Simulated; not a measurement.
# Timings for C8H14: HF and r²SCAN

C8H14 (SMILES CC=CC1CCC1C) has 22 atoms, and is taken here as neutral and with spin multiplicity 1. A run at the r²SCAN-D4/def2-SVP level (182 basis functions) needed 6.0 s, on 2 threads of an AMD EPYC 7R43 (Zen 3). Every run below took under ten seconds.

Neighbour distances: C–C 1.33 to 1.56 Å, C–H 1.08 to 1.09 Å. Single points, computed with an electronic-structure code. Hardware for each run: 2 threads of an AMD EPYC 7R43 (Zen 3).

| Method | Basis | Energy (hartree) | HOMO–LUMO gap (eV) | Wall time | Notes |
| --- | --- | --- | --- | --- | --- |
| r²SCAN-D4 | def2-SVP (182 functions) | −312.80747 | 5.64 | 6.0 s | no search from other starts |
| HF | STO-3G (54 functions) | −307.37097 | – | 0.65 s |  |

No ratio is drawn from the two times, since the runs differ in settings.

The r²SCAN-D4/def2-SVP run was launched with `dft run input.yaml --threads 2 --pin off --max-ram 5220MiB --events-out events.jsonl --progress --plain --runs-dir runs`.

Each time is the wall time of a single run on a shared host, where other jobs can slow it. The times of the program are those of a development build of December 2026. Unless noted, its times include a search for a lower state from other starts. Results belong to these settings; their convergence is not shown here.
